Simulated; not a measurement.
Be2O2: results and run times by method

Be2O2 has 4 atoms, and is taken here with a charge of +1 and with spin multiplicity 2. A run at the PBE0-D4/def2-TZVP level (100 basis functions) took 1.1 s, on 4 threads of an AMD EPYC 7B13 (Zen 3).

Neighbour distances: Be–O 1.50 Å, Be–Be 1.74 Å. Single points, computed with an electronic-structure code. Settings: def2-TZVP (100 functions); unrestricted. Each run used 4 threads of an AMD EPYC 7B13 (Zen 3).

Method     Energy (hartree)  Wall time  Notes
PBE-D4     −179.53804        0.75 s     no search from other starts; started from an earlier run
r²SCAN-D4  −179.66500        1.2 s      no search from other starts; started from an earlier run
PBE0-D4    −179.53623        1.1 s

No ratio to PBE-D4 is drawn for r²SCAN-D4 or PBE0-D4, because of different settings or a start from an earlier run.

The PBE0-D4 run was launched with:
    dft run in.yaml --threads 4 --pin off --events-out ev --progress --plain --max-ram 3916MiB

Each time is the wall time of a single run on a shared host, where other jobs can slow it. The program was a development build of December 2026, and later builds may differ in speed. Unless noted, its times include a search for a lower state from other starts. The results hold for the settings shown, and need not be converged.
